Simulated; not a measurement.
# How long does HSE06 take for PbTe?

The system is a periodic cell of composition PbTe. A run at the HSE06 level (64 atoms, 1×1×1 shifted k mesh) took 82 s, on one NVIDIA H100 GPU and 11 threads of an AMD EPYC 7R13 (Zen 3). Every run below took under five minutes.

Cell: 64 atoms, space group Fm-3m, edges of 12.880 Å, angles of 90°, 33.39 Å³ per atom. Single points with forces, populations and analysis of states, run with an electronic-structure code. Settings: a 1×1×1 shifted k mesh; no spin polarisation; symmetry off. Each run used one NVIDIA H100 GPU and 11 threads of an AMD EPYC 7R13 (Zen 3).
- PBEsol (plane waves to 420 eV with PAW; also stress): 17 s; gap 1.28 eV
- r²SCAN (plane waves to 500 eV with PAW; also fields on a grid): 22 s; gap 1.64 eV
- HSE06 (plane waves to 420 eV with PAW): 82 s

No ratio to PBEsol is drawn for r²SCAN or HSE06, since the runs differ in settings. At one k point in this cell, the results of HSE06 may be off.

The HSE06 run was launched with `dft run in.yaml --threads 11 --pin off --max-ram 112100MiB --runs-dir r --events-out ev --progress --plain --backend cuda --devices 0, --max-vram 75GiB`.

Each time is the wall time of a single run on a host shared with other jobs, which makes it rough. Other jobs may have used the GPU too. The times of the program are those of a development build of December 2026. Gaps are read on the k mesh, which can miss the band edges. The results hold for the settings shown, and need not be converged.
